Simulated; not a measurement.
Na2Sn at 10 levels of theory: results, times and hardware

Na2Sn has 3 atoms, and is taken here as neutral and with spin multiplicity 3, which need not be its ground state. A run at the CCSD(T)/def2-TZVPP level (114 basis functions) finished in 11 s, on 4 threads of an Arm Neoverse V2, building on an earlier run. Every run below took under a minute.

Neighbour distances: Na–Sn 3.05 Å, Na–Na 3.37 Å. Single points, computed with an electronic-structure code. Settings: unrestricted; core potential; started from an earlier run. Hardware for each run: 4 threads of an Arm Neoverse V2.

Method     Basis                       Energy (hartree)  Correlation energy (hartree)  Wall time  Notes
BLYP-D4    def2-TZVP (114 functions)   −538.84795        –                             1.8 s      no search from other starts
PBE-D4     def2-TZVP (114 functions)   −538.66319        –                             1.7 s      no search from other starts
r²SCAN-D4  def2-TZVP (114 functions)   −538.91187        –                             3.7 s      no search from other starts
HF         def2-TZVP (114 functions)   −537.09276        –                             0.80 s     no search from other starts
BHLYP-D4   def2-TZVP (114 functions)   −538.80549        –                             2.2 s      no search from other starts
HSE06-D4   def2-TZVP (114 functions)   −538.68696        –                             2.1 s      no search from other starts
PBE0-D4    def2-TZVP (114 functions)   −538.69759        –                             3.8 s
MP2        def2-TZVP (114 functions)   −537.71342        −0.62063                      1.1 s      6 frozen orbitals; no search from other starts
RPA@PBE    def2-TZVP (114 functions)   −537.98413        −0.92748                      2.8 s      6 frozen orbitals; no search from other starts
CCSD(T)    def2-TZVPP (114 functions)  −537.73890        −0.64610                      11 s       6 frozen orbitals; no search from other starts

No ratio to PBE-D4/def2-TZVP is drawn for the higher levels, because of different settings or a start from an earlier run. ⟨S²⟩ of the unrestricted determinant reaches 2.74, against 2.00 for a pure spin state.

The CCSD(T)/def2-TZVPP run was launched with:
    dft run in.yaml --threads 4 --pin off --events-out ev --progress --plain --max-ram 3916MiB

Each time is the wall time of a single run on a host shared with other jobs, which makes it rough. The times of the program are those of a development build of December 2026. Unless noted, its times include a search for a lower state from other starts. Results belong to these settings; their convergence is not shown here.
